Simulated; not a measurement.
The cost of calculations on Si3NH6

Si3NH6 (SMILES N1[SiH2][SiH+][SiH2]1) has 10 atoms, and is taken here with a charge of +1 and with spin multiplicity 1. A run at the r²SCAN-D4/def2-SVP level (98 basis functions) took 1.7 s, on 1 thread of an Intel Xeon 6975P-C (Granite Rapids).

Neighbour distances: Si–Si 2.40 Å, Si–N 1.75 to 1.76 Å, Si–H 1.46 to 1.47 Å, N–H 1.01 Å. Single points, computed with an electronic-structure code. Each one ran with 1 thread of an Intel Xeon 6975P-C (Granite Rapids).

Method     Basis                    Energy (hartree)  HOMO–LUMO gap (eV)  Wall time  Notes
r²SCAN-D4  def2-SVP (98 functions)  −926.11594        1.53                1.7 s      no search from other starts
HF         STO-3G (38 functions)    −913.87171        –                   0.16 s

No ratio is drawn from the two times, since the runs differ in settings.

The r²SCAN-D4/def2-SVP run was launched with:
    dft run input.yaml --threads 1 --pin off --max-ram 2610MiB --events-out events.jsonl --progress --plain --runs-dir runs

Each time is the wall time of a single run on a shared host, where other jobs can slow it. The program was a development build of December 2026, and later builds may differ in speed. Unless noted, its times include a search for a lower state from other starts. The results hold for the settings shown, and need not be converged.
